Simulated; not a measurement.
# What HF and r²SCAN cost for C2H4Al

C2H4Al (SMILES C[CH+][Al]) has 7 atoms, and is taken here with a charge of +1 and with spin multiplicity 1. A run at the r²SCAN-D4/def2-SVP level (66 basis functions) finished in 2.7 s, on 1 thread of an Intel Xeon at 2.5 GHz (Skylake/Cascade Lake). Every run below took under ten seconds.

Neighbour distances: Al–C 1.97 Å, C–C 1.45 Å, C–H 1.09 to 1.11 Å. Single points, computed with an electronic-structure code. Hardware for each run: 1 thread of an Intel Xeon at 2.5 GHz (Skylake/Cascade Lake).

| Method | Basis | Energy (hartree) | Wall time | Notes |
| --- | --- | --- | --- | --- |
| r²SCAN-D4 | def2-SVP (66 functions) | −320.44810 | 2.7 s | no search from other starts |
| HF | STO-3G (23 functions) | −315.88411 | 0.42 s |  |

No ratio is drawn from the two times, since the runs differ in settings.

The r²SCAN-D4/def2-SVP run was launched with `dft run input.yaml --threads 1 --pin off --max-ram 2610MiB --events-out events.jsonl --progress --plain --runs-dir runs`.

Times are wall-clock times, each measured once on a shared host, where other jobs can slow it. The program was a development build of December 2026, and later builds may differ in speed. Unless noted, its times include a search for a lower state from other starts. Results belong to these settings; their convergence is not shown here.
